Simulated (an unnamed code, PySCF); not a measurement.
# What r²SCAN and CCSD(T) cost for C5H4FN

C5H4FN (SMILES N#CC1=CCC1F) has 11 atoms, and is taken here as neutral and with spin multiplicity 1. A run at the CCSD(T)/def2-SVP level (118 basis functions) took 25 s in the unnamed code, on 2 threads of an Arm Neoverse V1.

Neighbour distances: C–F 1.37 Å, C–N 1.18 Å, C–C 1.36 to 1.57 Å, C–H 1.10 to 1.11 Å. Single points, run with the unnamed code. Hardware for each run: 2 threads of an Arm Neoverse V1.

| Method | Basis | Energy (hartree) | Correlation energy (hartree) | Wall time | Notes |
| --- | --- | --- | --- | --- | --- |
| MP2 | def2-TZVPP (273 functions) | −346.83589 | −1.22195 | 10 s | 7 frozen orbitals |
| CCSD(T) | def2-SVP (118 functions) | −346.27593 | −1.06368 | 25 s | 7 frozen orbitals |

No ratio is drawn from the two times, since the runs differ in settings.

Another geometry was used too. Neighbour distances: C–F 1.37 Å, C–N 1.15 Å, C–C 1.34 to 1.55 Å, C–H 1.07 to 1.09 Å. TDDFT calculation with polarisability, computed with PySCF 2.14.0 (with in-house routines). Settings: def2-SVPD (175 functions); density fitting; PBE0 (6 singlets and 2 triplets). Result: lowest singlet excitation 5.91 eV, HOMO–LUMO gap 6.44 eV.

Neighbour distances: C–F 1.37 Å, C–N 1.15 Å, C–C 1.34 to 1.55 Å, C–H 1.07 to 1.09 Å. Single point, computed with the unnamed code. Settings: def2-SVP (118 functions); no search from other starts. r²SCAN-D4 took 2.4 s on 2 threads of an Arm Neoverse V1. Result: energy −347.00207 hartree.

The CCSD(T)/def2-SVP run was launched with `dft run input.yaml --threads 2 --pin off --max-ram 4350MiB --events-out events.jsonl --progress --plain --runs-dir runs`.

Times are wall-clock times, each measured once on a shared host, where other jobs can slow it. The times of the unnamed code are those of a development build of December 2026. Unless noted, its times include a search for a lower state from other starts. The results hold for the settings shown, and need not be converged.
